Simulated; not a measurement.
C3H13BSSi: results and run times by method

C3H13BSSi (SMILES C[BH2-][S+]([SiH3])CC) has 19 atoms, and is taken here as neutral and with spin multiplicity 1. A run at the CCSD(T)/def2-SVP level (157 basis functions) needed 24 s, on 4 threads of an Arm Neoverse V2. Every run below took under a minute.

Neighbour distances include: Si–S 2.19 Å, C–S 1.85 Å, B–S 2.13 Å, C–C 1.52 Å. Single points, computed with an electronic-structure code. Each one ran with 4 threads of an Arm Neoverse V2.

Method   Basis                       Energy (hartree)  Correlation energy (hartree)  HOMO–LUMO gap (eV)  Dipole (D)  Wall time  Notes
PBE0     def2-SVPD (235 functions)   −833.92309        –                             7.20                4.19        6.0 s      also forces
MP2      def2-TZVPP (390 functions)  −833.37030        −0.97557                      –                   –           8.4 s      14 frozen orbitals
CCSD(T)  def2-SVP (157 functions)    −832.90308        −0.90638                      –                   –           24 s       14 frozen orbitals

No ratio to PBE0/def2-SVPD is drawn for MP2/def2-TZVPP or CCSD(T)/def2-SVP, since the runs differ in settings.

Another geometry was used too. Neighbour distances include: Si–S 2.19 Å, C–S 1.83 Å, B–S 2.06 Å, C–C 1.52 Å. Single point, run with an electronic-structure code. Settings: def2-SVP (157 functions); no search from other starts. r²SCAN-D4 took 2.1 s on 4 threads of an Arm Neoverse V2. Result: energy −834.20505 hartree.

The CCSD(T)/def2-SVP run was launched with:
    dft run input.yaml --threads 4 --pin off --max-ram 7830MiB --events-out events.jsonl --progress --plain --runs-dir runs

Times are wall-clock times, each measured once on a host shared with other jobs, which makes it rough. The program was a development build of December 2026, and later builds may differ in speed. Unless noted, its times include a search for a lower state from other starts. Results belong to these settings; their convergence is not shown here.
